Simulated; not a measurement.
# How long does BHLYP take for CH6BFSi?

CH6BFSi has 10 atoms, and is taken here as neutral and with spin multiplicity 3, which need not be its ground state. A run at the BHLYP/def2-mTZVPP level (119 basis functions) needed 5.5 s, on 2 threads of an Arm Neoverse V2. Every run below took under a minute.

Neighbour distances include: Si–F 1.55 Å, Si–C 2.24 Å, B–C 1.84 Å, Si–H 1.17 to 1.50 Å. No bond of normal length joins CH5BFSi and H, which come within 1.39 Å. The geometry need not be a minimum. Single point, run with an electronic-structure code. Settings: def2-mTZVPP (119 functions); unrestricted. BHLYP took 5.5 s on 2 threads of an Arm Neoverse V2. Result: energy −455.57871 hartree.

Another geometry was used too. Neighbour distances include: Si–F 1.59 Å, Si–C 1.85 Å, B–C 1.55 Å, Si–H 1.42 to 1.46 Å. The geometry need not be a minimum. Single point, computed with an electronic-structure code. Settings: cc-pVTZ-DK (208 functions); unrestricted. B97M-V took 22 s on 2 threads of an Arm Neoverse V2. Result: energy −456.43015 hartree.

The BHLYP/def2-mTZVPP run was launched with `dft run in.yaml --threads 2 --pin off --events-out ev --progress --plain --max-ram 4352MiB`.

Each time is the wall time of a single run on a shared host, where other jobs can slow it. The times of the program are those of a development build of December 2026. Unless noted, its times include a search for a lower state from other starts. Results belong to these settings; their convergence is not shown here.
